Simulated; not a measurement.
# C2H8O4Ti at 3 levels of theory: results, times and hardware

C2H8O4Ti has 15 atoms, and is taken here with a charge of +1 and with spin multiplicity 2. A run at the PBE0-D4/def2-TZVP level (279 basis functions) finished in 6.0 s, on one NVIDIA H100 GPU and 2 threads of an AMD EPYC 7R13 (Zen 3).

Neighbour distances: Ti–O 1.79 to 1.82 Å, C–O 1.40 Å, O–H 0.97 Å, C–H 1.11 to 1.12 Å. Single points, computed with an electronic-structure code. Settings: def2-TZVP (279 functions); unrestricted; no search from other starts. Hardware for each run: one NVIDIA H100 GPU and 2 threads of an AMD EPYC 7R13 (Zen 3).

| Method | Energy (hartree) | Wall time | Notes |
| --- | --- | --- | --- |
| PBE-D4 | −1230.79774 | 4.2 s | started from an earlier run |
| CAM-B3LYP-D4 | −1231.28056 | 7.0 s | started from an earlier run |
| PBE0-D4 | −1230.77497 | 6.0 s |  |

No ratio to PBE-D4 is drawn for CAM-B3LYP-D4 or PBE0-D4, because of different settings or a start from an earlier run.

The PBE0-D4 run was launched with `dft run in.yaml --threads 2 --pin off --events-out ev --progress --plain --max-ram 31744MiB --backend cuda --devices 0, --max-vram 18GiB`.

Each time is the wall time of a single run on a host shared with other jobs, which makes it rough. Other jobs may have used the GPU too. The times of the program are those of a development build of December 2026. Results belong to these settings; their convergence is not shown here.
